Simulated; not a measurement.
# Zn16Sn17P32: results and run times by method

The system is a supercell of composition Zn16Sn17P32 with a charge of +1 per cell. A run at the HSE06 level (65 atoms, 1×1×1 shifted k mesh) finished in 54 s, on one NVIDIA GB200 GPU and 8 threads of an Arm Neoverse V2. Every run below took under a minute.

Cell: 65 atoms, edges of 11.244, 11.244 and 11.281 Å, angles of 90°, 21.94 Å³ per atom. Single point with forces, populations and analysis of states, run with an electronic-structure code. Settings: plane waves to 420 eV with PAW; a 1×1×1 shifted k mesh; spin-polarised; symmetry off. HSE06 took 54 s on one NVIDIA GB200 GPU and 8 threads of an Arm Neoverse V2. Result: largest force 0.394 eV/Å.

At one k point in this cell, the results of HSE06 may be off.

Cell: 65 atoms, edges of 11.244, 11.244 and 11.281 Å, angles of 90°, 21.94 Å³ per atom. Its atoms' positions may differ from those above. Single point with forces, populations and analysis of states, run with an electronic-structure code. Settings: plane waves to 500 eV with PAW; a 1×1×1 shifted k mesh; spin-polarised; symmetry off. r²SCAN took 21 s on one NVIDIA H100 GPU and 4 threads of an AMD EPYC 7R13 (Zen 3). Result: gap 0.18 eV, largest force 0.177 eV/Å, net moment 1.00 μB.

The HSE06 run was launched with `dft run in.yaml --threads 8 --pin off --max-ram 118750MiB --runs-dir r --events-out ev --progress --plain --backend cuda --devices 0, --max-vram 170GiB`.

Times are wall-clock times, each measured once on a host shared with other jobs, which makes it rough. Other jobs may have used the GPU too. The times of the program are those of a development build of December 2026. With spin, its times can include a search for a lower state. Gaps lie between the cell's highest filled and lowest empty level on the k mesh. The results hold for the settings shown, and need not be converged.
